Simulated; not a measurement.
# What PBE and HSE06 cost for GeSe2

The system is a crystal of composition GeSe2. A run at the HSE06 level (3 atoms, 4×4×4 k mesh) needed 29 s, on 4 threads of an Arm Neoverse N1. Every run below took under a minute.

Cell: 3 atoms, space group R3m, edges of 5.885 Å, angles of 36.4°, 21.37 Å³ per atom. Single points, computed with an electronic-structure code. Settings: no spin polarisation.

| Method | Basis | k mesh | Gap (eV) | Pressure (GPa) | Largest force (eV/Å) | Wall time | Hardware | Notes |
| --- | --- | --- | --- | --- | --- | --- | --- | --- |
| PBE | PAW, 420 eV | 6×6×6 | none | – | – | 12 s | 4 threads, Arm Neoverse V2 | also bands on a path, fields on a grid and Wannier functions |
| r²SCAN | PAW, 500 eV | 6×6×6 | none | 1.1 | 0.082 | 9.1 s | 4 threads, Arm Neoverse N1 | also forces, stress and fields on a grid |
| HSE06 | PAW, 420 eV | 4×4×4 | none | 0.2 | 0.199 | 29 s | 4 threads, Arm Neoverse N1 | also forces and stress |

No ratio to PBE is drawn for r²SCAN or HSE06, since the runs differ in hardware and settings.

The HSE06 run was launched with `dft run input.yaml --threads 4 --pin off --max-ram 3686MiB --backend cpu --events-out ev --progress --plain --runs-dir out`.

Times are wall-clock times, each measured once on a shared host, where other jobs can slow it. The program was a development build of December 2026, and later builds may differ in speed. The 4×4×4 mesh is coarse, and a denser one would cost more. Results belong to these settings; their convergence is not shown here.
